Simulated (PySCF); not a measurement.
# How long does CCSD(T) take for C3H4OS?

C3H4OS (SMILES CC(=S)[CH][O-]) has 9 atoms, and is taken here with a charge of −1 and with spin multiplicity 2. A run at the CCSD(T)/cc-pVDZ level (94 basis functions) finished in 3.5 min in PySCF, on 1 thread of an Intel Xeon Platinum 8375C (Ice Lake). Every run below took under five minutes.

Neighbour distances: C–S 1.70 Å, C–O 1.25 Å, C–C 1.40 to 1.50 Å, C–H 1.09 to 1.11 Å. Single points, run with PySCF 2.14.0. Settings: unrestricted. Each run used 1 thread of an Intel Xeon Platinum 8375C (Ice Lake).

| Method | Basis | Energy (hartree) | Correlation energy (hartree) | Wall time | Notes |
| --- | --- | --- | --- | --- | --- |
| BLYP | 6-31G (57 functions) | −589.99684 | – | 37 s | also forces |
| TPSS | 6-31G* (82 functions) | −590.19113 | – | 1.8 min | also forces |
| r²SCAN | pcseg-1 (94 functions) | −589.98222 | – | 2.2 min | also forces |
| HF | def2-SVP (94 functions) | −588.05149 | – | 11 s | also forces |
| B3LYP | 6-31G* (82 functions) | −590.15352 | – | 58 s | also forces |
| PBE0 | def2-SVP (94 functions) | −589.53446 | – | 72 s | also forces |
| CCSD(T) | cc-pVDZ (94 functions) | −589.11824 | −0.77603 | 3.5 min | 9 frozen orbitals |

On like hardware and at like settings, B3LYP/6-31G* took about 0.53 times as long as TPSS/6-31G*. A ratio under one can come from fewer iterations or a quieter host. No ratio to TPSS/6-31G* is drawn for PBE0/def2-SVP or CCSD(T)/cc-pVDZ, since the runs differ in settings. The highest filled level lies above zero in at least one run, where the extra charge is then held only by the finite basis.

The CCSD(T)/cc-pVDZ run was launched with `OMP_NUM_THREADS=1 python run.py`.

Each time is the wall time of a single run on a host shared with other jobs, which makes it rough. Results belong to these settings; their convergence is not shown here.
